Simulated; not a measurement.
C2H3BN: results and run times by method

C2H3BN has 7 atoms, and is taken here with a charge of −1 and with spin multiplicity 1. A run at the CCSD(T)/def2-TZVPPD level (199 basis functions) finished in 71 s, on 2 threads of an Arm Neoverse V1.

Neighbour distances include: C–N 1.30 Å, B–N 1.38 Å, C–C 1.23 Å, C–H 1.06 Å. Single points, run with an electronic-structure code. Settings: def2-TZVPPD (199 functions). Each one ran with 2 threads of an Arm Neoverse V1.

Method     Energy (hartree)  Correlation energy (hartree)  HOMO–LUMO gap (eV)  Wall time  Notes
PBE-D4     −157.45427        –                             –                   2.2 s
r²SCAN-D4  −157.56082        –                             –                   4.6 s
B3LYP-D4   −157.67789        –                             –                   3.5 s
PBE0-D4    −157.45965        –                             4.60                3.1 s
ωB97M-V    −157.59081        –                             –                   11 s
CCSD(T)    −157.30445        −0.67771                      –                   71 s       4 frozen orbitals

With matching settings and hardware, r²SCAN-D4 took about 2.1 times as long as PBE-D4, ωB97M-V about 4.9 times and CCSD(T) about 33 times.

The CCSD(T) run was launched with:
    dft run in.yaml --threads 2 --pin off --events-out ev --progress --plain --max-ram 4352MiB

Each time is the wall time of a single run on a host shared with other jobs, which makes it rough. The program was a development build of December 2026, and later builds may differ in speed. Unless noted, its times include a search for a lower state from other starts. The results hold for the settings shown, and need not be converged.
